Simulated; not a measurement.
# What PBE and r²SCAN cost for Ti2Cd

The system is a crystal of composition Ti2Cd. A relaxation of cell and atoms at the r²SCAN level (6 atoms, 4×4×4 k mesh) finished in 21 s, on 1 thread of an AMD EPYC 9R45 (Zen 5).

Starting cell: 6 atoms, space group Pn-3m, edges of 4.894 Å, angles of 90°, 19.53 Å³ per atom. Relaxations of cell and atoms, computed with an electronic-structure code. Settings: a 4×4×4 k mesh; no spin polarisation.

| Method | Basis | Relaxed volume (Å³/atom) | Gap (eV) | Wall time | Hardware |
| --- | --- | --- | --- | --- | --- |
| PBE | PAW, 420 eV | 31.02 | none | 55 s | 1 thread, Arm Neoverse V1 |
| r²SCAN | PAW, 500 eV | 30.24 | none | 21 s | 1 thread, AMD EPYC 9R45 (Zen 5) |

No ratio is drawn from the two times, since the runs differ in hardware and settings.

The r²SCAN run was launched with `dft run input.yaml --threads 1 --pin off --max-ram 3072MiB --backend cpu --events-out ev --progress --plain --runs-dir out`.

Times are wall-clock times, each measured once on a host shared with other jobs, which makes it rough. The program was a development build of December 2026, and later builds may differ in speed. Results belong to these settings; their convergence is not shown here.
